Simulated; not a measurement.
# What HF and r²SCAN cost for CH4FNSi

CH4FNSi (SMILES C[N][SiH+]F) has 8 atoms, and is taken here with a charge of +1 and with spin multiplicity 2. A run at the r²SCAN-D4/def2-SVP level (80 basis functions) needed 1.2 s, on 2 threads of an Intel Xeon 6975P-C (Granite Rapids). Every run below took under ten seconds.

Neighbour distances include: Si–F 1.57 Å, Si–N 1.63 Å, C–N 1.37 Å, Si–H 1.43 Å. Single points, computed with an electronic-structure code. Settings: unrestricted. Each one ran with 2 threads of an Intel Xeon 6975P-C (Granite Rapids).
- r²SCAN-D4 (def2-SVP, 80 functions; no search from other starts): 1.2 s; energy −483.92492 hartree
- HF (STO-3G, 28 functions): 0.16 s; energy −476.88052 hartree

No cost ratio is given, since the runs differ in settings.

The r²SCAN-D4/def2-SVP run was launched with `dft run input.yaml --threads 2 --pin off --max-ram 4350MiB --events-out events.jsonl --progress --plain --runs-dir runs`.

Times are wall-clock times, each measured once on a host shared with other jobs, which makes it rough. The program was a development build of December 2026, and later builds may differ in speed. Unless noted, its times include a search for a lower state from other starts. The results hold for the settings shown, and need not be converged.
